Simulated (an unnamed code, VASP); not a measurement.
# What PBE and HSE06 cost for SnGe2

The system is a crystal of composition SnGe2. A run at the HSE06 level (6 atoms, 6×6×2 k mesh) finished in 61 s in the unnamed code, on 4 threads of an Arm Neoverse V2.

Cell: 6 atoms, space group P-3m1, edges of 4.227, 4.227 and 10.469 Å, angles of 90°, 90° and 120°, 27.00 Å³ per atom. Single points with forces and stress, run with the unnamed code. Settings: no spin polarisation.
- PBE (plane waves to 420 eV with PAW; 12×12×4 mesh; also bands on a path and fields on a grid): 17 s on 4 threads of an Arm Neoverse V1; no gap, pressure 2.2 GPa, largest force 0.063 eV/Å
- PBEsol (plane waves to 420 eV with PAW; 6×6×2 mesh): 1.9 s on 4 threads of an Arm Neoverse V2; no gap, pressure −0.3 GPa, largest force 0.076 eV/Å
- r²SCAN (plane waves to 500 eV with PAW; 6×6×2 mesh): 8.0 s on 2 threads of an Arm Neoverse V1; gap 0.01 eV, pressure 0.0 GPa, largest force 0.002 eV/Å
- HSE06 (plane waves to 420 eV with PAW; 6×6×2 mesh): 61 s on 4 threads of an Arm Neoverse V2; gap 0.13 eV, pressure −0.1 GPa, largest force 0.145 eV/Å

At the same numerical settings on the same kind of machine, HSE06 took about 31 times as long as PBEsol. No ratio to PBEsol is drawn for r²SCAN, since the runs differ in hardware and settings. HSE06 gives a gap of 0.13 eV where PBEsol gives none.

Starting cell: 6 atoms, space group P-3m1, edges of 4.279, 4.279 and 10.642 Å, angles of 90°, 90° and 120°, 28.12 Å³ per atom. Relaxation of cell and atoms, run with VASP 6.6.1. Settings: plane waves to 600 eV with PAW (Ge_d, Sn_d); a 6×6×2 k mesh; no spin polarisation. r²SCAN result: relaxed volume 27.01 Å³/atom, no gap.

The HSE06 run was launched with `dft run input.yaml --threads 4 --pin off --max-ram 4608MiB --backend cpu --events-out ev --progress --plain --runs-dir out`.

Each time is the wall time of a single run on a shared host, where other jobs can slow it. The times of the unnamed code are those of a development build of December 2026. Gaps are read on the k mesh, which can miss the band edges. Results belong to these settings; their convergence is not shown here.
